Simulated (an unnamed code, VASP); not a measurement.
# Timings for Ga4As3P: PBE, HSE06 and more

The system is a crystal of composition Ga4As3P. A run at the HSE06 level (8 atoms, 4×2×4 k mesh) took 2.7 min in the unnamed code, on 4 threads of an Arm Neoverse V2.

Cell: 8 atoms, space group Pmm2, edges of 3.970, 7.938 and 5.607 Å, angles of 90°, 22.09 Å³ per atom. Single points with forces, stress and bands on a path, run with the unnamed code. Settings: no spin polarisation. Each run used 4 threads of an Arm Neoverse V2.

| Method | Basis | k mesh | Gap (eV) | Pressure (GPa) | Largest force (eV/Å) | Wall time | Notes |
| --- | --- | --- | --- | --- | --- | --- | --- |
| PBE | PAW, 420 eV | 6×4×6 | 0.76 | 2.7 | 0.061 | 30 s | also fields on a grid |
| r²SCAN | PAW, 500 eV | 6×4×6 | 1.26 | 0.0 | 0.001 | 27 s |  |
| HSE06 | PAW, 420 eV | 4×2×4 | 1.68 | 0.7 | 0.009 | 2.7 min | also fields on a grid |
| PBE0 | PAW, 420 eV | 4×2×4 | 2.30 | 0.5 | 0.009 | 2.7 min |  |

No ratio to PBE is drawn for r²SCAN, HSE06 or PBE0, since the runs differ in settings.

Starting cell: 8 atoms, space group Pmm2, edges of 4.022, 8.040 and 5.677 Å, angles of 90°, 22.95 Å³ per atom. Relaxation of cell and atoms, run with VASP 6.6.1. Settings: plane waves to 600 eV with PAW (As, Ga_d, P); a 6×4×4 k mesh; no spin polarisation; r²SCAN. Result: relaxed volume 22.08 Å³/atom, gap 1.24 eV.

The HSE06 run was launched with `dft run input.yaml --threads 4 --pin off --max-ram 6451MiB --backend cpu --events-out ev --progress --plain --runs-dir out`.

Times are wall-clock times, each measured once on a shared host, where other jobs can slow it. The times of the unnamed code are those of a development build of December 2026. Gaps are read on the k mesh, which can miss the band edges. Results belong to these settings; their convergence is not shown here.
